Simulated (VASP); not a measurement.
# Cu2I: results and run times by method

The system is a crystal of composition Cu2I. A run at the HSE06 level (6 atoms, 3×2×1 k mesh) took 13 min in VASP, with 1 MPI rank on an Intel Xeon.

Cell: 6 atoms, space group P2_1, edges of 4.430, 7.235 and 8.483 Å, angles of 90°, 100° and 90°, 44.62 Å³ per atom. Single points with forces and stress, run with VASP 6.6.1. Settings: plane waves to 520 eV with PAW (Cu, I); no spin polarisation. Each run used 1 MPI rank on an Intel Xeon.

| Method | k mesh | Gap (eV) | Pressure (GPa) | Largest force (eV/Å) | Wall time |
| --- | --- | --- | --- | --- | --- |
| PBE | 8×5×4 | none | −4.2 | 0.905 | 11 min |
| HSE06 | 3×2×1 | none | −4.2 | 0.797 | 13 min |

No ratio is drawn from the two times, since the runs differ in settings. The forces show that the atoms are well away from equilibrium. The time of HSE06 includes a first step with PBE, which took 50 s.

Each step of the HSE06 run was launched with `mpirun -np 1 vasp_std > vasp.out`.

Each time is the wall time of a single run on a shared host, where other jobs can slow it. The 3×2×1 mesh is coarse, and a denser one would cost more. The results hold for the settings shown, and need not be converged.
